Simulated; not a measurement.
# The cost of calculations on GaSiH4O

GaSiH4O has 7 atoms, and is taken here with a charge of −1 and with spin multiplicity 1. A run at the MP2/def2-TZVP level (140 basis functions) finished in 3.6 s, on 1 thread of an Arm Neoverse V2. Every run below took under a minute.

Neighbour distances: Ga–O 1.95 Å, Si–O 1.61 Å, Ga–H 1.71 Å, Si–H 1.51 Å. Single points, run with an electronic-structure code. Settings: def2-TZVP (140 functions). Each one ran with 1 thread of an Arm Neoverse V2.

| Method | Energy (hartree) | Correlation energy (hartree) | Wall time | Notes |
| --- | --- | --- | --- | --- |
| PBE | −2291.56461 | – | 3.3 s |  |
| r²SCAN | −2292.01879 | – | 7.8 s |  |
| HF | −2289.47860 | – | 1.7 s |  |
| B3LYP | −2292.17872 | – | 4.8 s |  |
| ωB97M-V | −2291.93916 | – | 18 s |  |
| MP2 | −2290.06548 | −0.58685 | 3.6 s | 15 frozen orbitals |

At the same numerical settings on the same kind of machine, r²SCAN took about 2.4 times as long as PBE, ωB97M-V about 5.4 times and MP2 about 1.1 times.

The MP2 run was launched with `dft run run.yaml --threads 1 --pin off --max-ram 3480MiB --events-out events.jsonl --progress --plain --runs-dir runs`.

Times are wall-clock times, each measured once on a shared host, where other jobs can slow it. The program was a development build of December 2026, and later builds may differ in speed. Unless noted, its times include a search for a lower state from other starts. The results hold for the settings shown, and need not be converged.
